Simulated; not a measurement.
# Ge2N2O at 2 levels of theory: results, times and hardware

The system is a crystal of composition Ge2N2O. A relaxation of cell and atoms at the r²SCAN level (10 atoms, 6×6×6 k mesh) finished in 7.6 min, on 1 thread of an Arm Neoverse V1.

Starting cell: 10 atoms, space group Cmc2_1, edges of 5.550, 5.550 and 5.182 Å, angles of 90°, 90° and 63.5°, 14.28 Å³ per atom. Relaxations of cell and atoms, run with an electronic-structure code. Settings: a 6×6×6 k mesh; no spin polarisation. Hardware for each run: 1 thread of an Arm Neoverse V1.
- PBE (plane waves to 420 eV with PAW): 3.2 min; relaxed volume 14.29 Å³/atom, gap 2.57 eV
- r²SCAN (plane waves to 500 eV with PAW): 7.6 min; relaxed volume 13.80 Å³/atom, gap 3.41 eV

No ratio is drawn from the two times, since the runs differ in settings.

The r²SCAN run was launched with `dft run input.yaml --threads 1 --pin off --max-ram 2560MiB --backend cpu --events-out ev --progress --plain --runs-dir out`.

Each time is the wall time of a single run on a host shared with other jobs, which makes it rough. The program was a development build of December 2026, and later builds may differ in speed. Gaps are read on the k mesh, which can miss the band edges. The results hold for the settings shown, and need not be converged.
